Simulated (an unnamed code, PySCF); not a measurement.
# Timings for C4H5BO2S: PBE, CCSD(T) and more

C4H5BO2S (SMILES OB(O)c1cccs1) has 13 atoms, and is taken here as neutral and with spin multiplicity 1. A run at the CCSD(T)/def2-TZVPP level (329 basis functions) needed 13 s in the unnamed code, on one NVIDIA H100 GPU and 2 threads of an AMD EPYC 7R13 (Zen 3).

Neighbour distances include: C–S 1.70 to 1.71 Å, B–O 1.36 to 1.37 Å, C–C 1.37 to 1.41 Å, B–C 1.55 Å. Single points, run with the unnamed code. Each run used one NVIDIA H100 GPU and 2 threads of an AMD EPYC 7R13 (Zen 3).

| Method | Basis | Energy (hartree) | Correlation energy (hartree) | HOMO–LUMO gap (eV) | Dipole (D) | Wall time | Notes |
| --- | --- | --- | --- | --- | --- | --- | --- |
| PBE-D4 | def2-TZVPP (329 functions) | −728.63914 | – | 4.19 | 1.61 | 2.1 s | also forces |
| r²SCAN-D4 | def2-TZVPP (329 functions) | −728.99262 | – | 4.51 | 1.73 | 2.4 s | also forces |
| B3LYP-D4 | def2-TZVPP (329 functions) | −729.23480 | – | 5.63 | 1.71 | 2.4 s | also forces |
| PBE0-D4 | def2-TZVPP (329 functions) | −728.68603 | – | 6.04 | – | 2.1 s |  |
| ωB97X-V | def2-TZVPP (329 functions) | −729.02747 | – | 10.29 | – | 3.2 s |  |
| B2PLYP | def2-TZVPP (329 functions) | −728.81144 | – | – | – | 3.6 s | 12 frozen orbitals |
| MP2 | def2-QZVPP (619 functions) | −728.08906 | −1.47700 | – | – | 6.0 s | 12 frozen orbitals |
| CCSD(T) | def2-TZVPP (329 functions) | −728.05470 | −1.46843 | – | – | 13 s | 12 frozen orbitals |

No ratio to PBE-D4/def2-TZVPP is drawn for the higher levels, because of different settings or a GPU on a shared host.

Another geometry was used too. Neighbour distances include: C–S 1.72 to 1.74 Å, B–O 1.35 to 1.36 Å, C–C 1.36 to 1.41 Å, B–C 1.56 Å. NMR calculations, run with PySCF 2.14.0 (with in-house routines). Settings: density fitting. Hardware for each run: 1 thread of an Arm Neoverse V1.

| Method | Basis | Mean C shielding (ppm) | Mean H shielding (ppm) | HOMO–LUMO gap (eV) | Notes |
| --- | --- | --- | --- | --- | --- |
| HCTH407 | 3-21G (86 functions) | 91.3 | 27.36 | 4.38 |  |
| PBE0 | pcSseg-1 (168 functions) | 47.0 | 25.45 | 6.05 | also field gradients and fields on a grid |

The CCSD(T)/def2-TZVPP run was launched with `dft run in.yaml --threads 2 --pin off --events-out ev --progress --plain --max-ram 22528MiB --backend cuda --devices 0, --max-vram 18GiB`.

Each time is the wall time of a single run on a shared host, where other jobs can slow it. Other jobs may have used the GPU too. The times of the unnamed code are those of a development build of December 2026. Unless noted, its times include a search for a lower state from other starts. The results hold for the settings shown, and need not be converged.
